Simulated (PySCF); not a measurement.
# How long does B3LYP take for C6H6F2N2?

C6H6F2N2 (SMILES Cc1nccnc1C(F)F) has 16 atoms, and is taken here as neutral and with spin multiplicity 1. A run at the B3LYP/def2-SVP level (170 basis functions) needed 12 s in PySCF, on 1 thread of an Arm Neoverse V1. Every run below took under a minute.

Neighbour distances: C–F 1.36 Å, C–N 1.32 to 1.33 Å, C–C 1.39 to 1.51 Å, C–H 1.08 to 1.10 Å. NMR calculation, run with PySCF 2.14.0 (with in-house routines). Settings: pcSseg-1 (200 functions); density fitting; continuum solvent, methanol. ωB97X-D took 38 s on 1 thread of an Arm Neoverse V1. Result: mean C shielding 58.7 ppm, mean H shielding 26.00 ppm, HOMO–LUMO gap 9.62 eV.

The geometry is the same as above. Single point, run with PySCF 2.14.0 (with in-house routines). Settings: def2-SVP (170 functions); density fitting; continuum solvent, methanol. B3LYP took 12 s on 1 thread of an Arm Neoverse V1. Result: energy −541.03186 hartree, HOMO–LUMO gap 5.48 eV, dipole 1.97 D.

Each time is the wall time of a single run on a shared host, where other jobs can slow it. Results belong to these settings; their convergence is not shown here.
